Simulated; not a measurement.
# Timings for MgRh2O4: PBE and r²SCAN

The system is a crystal of composition MgRh2O4. A run at the r²SCAN level (14 atoms, 4×4×4 k mesh) took 10 s, on 1 thread of an Intel Xeon Platinum 8488C (Sapphire Rapids). Every run below took under five minutes.

Cell: 14 atoms, space group Fd-3m, edges of 6.050 Å, angles of 60°, 11.18 Å³ per atom. Single points with forces, stress, populations and field gradients, computed with an electronic-structure code. Settings: a 4×4×4 k mesh; no spin polarisation. Hardware for each run: 1 thread of an Intel Xeon Platinum 8488C (Sapphire Rapids).

| Method | Basis | Gap (eV) | Pressure (GPa) | Largest force (eV/Å) | Wall time |
| --- | --- | --- | --- | --- | --- |
| PBE | PAW, 420 eV | 1.13 | 4.4 | 0.031 | 5.5 s |
| r²SCAN | PAW, 500 eV | 1.58 | −0.6 | 0.017 | 10 s |

No ratio is drawn from the two times, since the runs differ in settings.

Starting cell: 14 atoms, space group Fd-3m, edges of 6.041 Å, angles of 60°, 11.13 Å³ per atom. Relaxation of cell and atoms, run with an electronic-structure code. Further output: DOS, Bader charges, populations and fields on a grid. Settings: plane waves to 500 eV with PAW; a 5×5×5 k mesh; no spin polarisation; started from an earlier run. r²SCAN took 1.7 min on 2 threads of an Arm Neoverse V1. Result: relaxed volume 11.15 Å³/atom, gap 1.74 eV.

The r²SCAN (single point) run was launched with `dft run input.yaml --threads 1 --pin off --max-ram 2560MiB --backend cpu --events-out ev --progress --plain --runs-dir out`.

Each time is the wall time of a single run on a host shared with other jobs, which makes it rough. The program was a development build of December 2026, and later builds may differ in speed. Gaps are read on the k mesh, which can miss the band edges. The results hold for the settings shown, and need not be converged.
